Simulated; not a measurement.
# What PBEsol and r²SCAN cost for ZnF2

The system is a crystal of composition ZnF2. A relaxation of cell and atoms at the r²SCAN+rVV10 level (6 atoms, 12×12×4 k mesh) took 2.4 min, on 2 threads of an Arm Neoverse V1. Every run below took under five minutes.

Starting cell: 6 atoms, space group P6_3mc, edges of 3.125, 3.125 and 9.283 Å, angles of 90°, 90° and 120°, 13.08 Å³ per atom. Relaxation of cell and atoms, run with an electronic-structure code. Settings: plane waves to 500 eV with PAW; a 12×12×4 k mesh; no spin polarisation. r²SCAN+rVV10 took 2.4 min on 2 threads of an Arm Neoverse V1. Result: relaxed volume 11.54 Å³/atom, gap 4.62 eV.

Starting cell: 6 atoms, space group P6_3mc, edges of 2.878, 2.878 and 9.660 Å, angles of 90°, 90° and 120°, 11.55 Å³ per atom. Relaxation of cell and atoms, computed with an electronic-structure code. Further output: fields on a grid. Settings: plane waves to 420 eV with PAW; a 9×9×2 k mesh; no spin polarisation. PBEsol took 48 s on 2 threads of an Arm Neoverse V1. Result: relaxed volume 13.08 Å³/atom, gap 4.06 eV.

The r²SCAN+rVV10 run was launched with `dft run input.yaml --threads 2 --pin off --max-ram 2211MiB --backend cpu --events-out ev --progress --plain --runs-dir out`.

Times are wall-clock times, each measured once on a host shared with other jobs, which makes it rough. The program was a development build of December 2026, and later builds may differ in speed. Gaps are read on the k mesh, which can miss the band edges. Results belong to these settings; their convergence is not shown here.
